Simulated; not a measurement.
# Timings for Mg3Te3: PBE, CCSD(T) and more

Mg3Te3 has 6 atoms, and is taken here as neutral and with spin multiplicity 1. A run at the CCSD(T)/def2-SVP level (132 basis functions) needed 60 s, on 4 threads of an Arm Neoverse V2, building on an earlier run. Every run below took under five minutes.

Neighbour distances: Te–Te 2.81 Å, Mg–Te 2.62 to 3.01 Å, Mg–Mg 2.82 to 3.04 Å. Single points, computed with an electronic-structure code. Settings: no search from other starts; core potential; started from an earlier run. Hardware for each run: 4 threads of an Arm Neoverse V2.

| Method | Basis | Energy (hartree) | Correlation energy (hartree) | HOMO–LUMO gap (eV) | Dipole (D) | Wall time | Notes |
| --- | --- | --- | --- | --- | --- | --- | --- |
| PBE-D4 | def2-TZVP (246 functions) | −1404.16114 | – | 1.46 | 2.40 | 5.5 s | also forces |
| r²SCAN-D4 | def2-TZVP (246 functions) | −1404.77438 | – | 1.64 | – | 9.0 s |  |
| LC-ωPBE | def2-TZVP (246 functions) | −1404.38140 | – | 6.46 | – | 6.5 s |  |
| PBE0-D4 | def2-TZVP (246 functions) | −1404.26919 | – | 2.83 | – | 8.5 s |  |
| r²SCANh-D4 | def2-TZVP (246 functions) | −1404.73557 | – | 2.16 | – | 13 s |  |
| CCSD(T) | def2-SVP (132 functions) | −1400.31579 | −0.51024 | – | – | 60 s | 15 frozen orbitals |

No ratio to PBE-D4/def2-TZVP is drawn for the higher levels, since the runs differ in settings.

The CCSD(T)/def2-SVP run was launched with `dft run in.yaml --threads 4 --pin off --events-out ev --progress --plain --max-ram 4787MiB`.

Each time is the wall time of a single run on a shared host, where other jobs can slow it. The times of the program are those of a development build of December 2026. The results hold for the settings shown, and need not be converged.
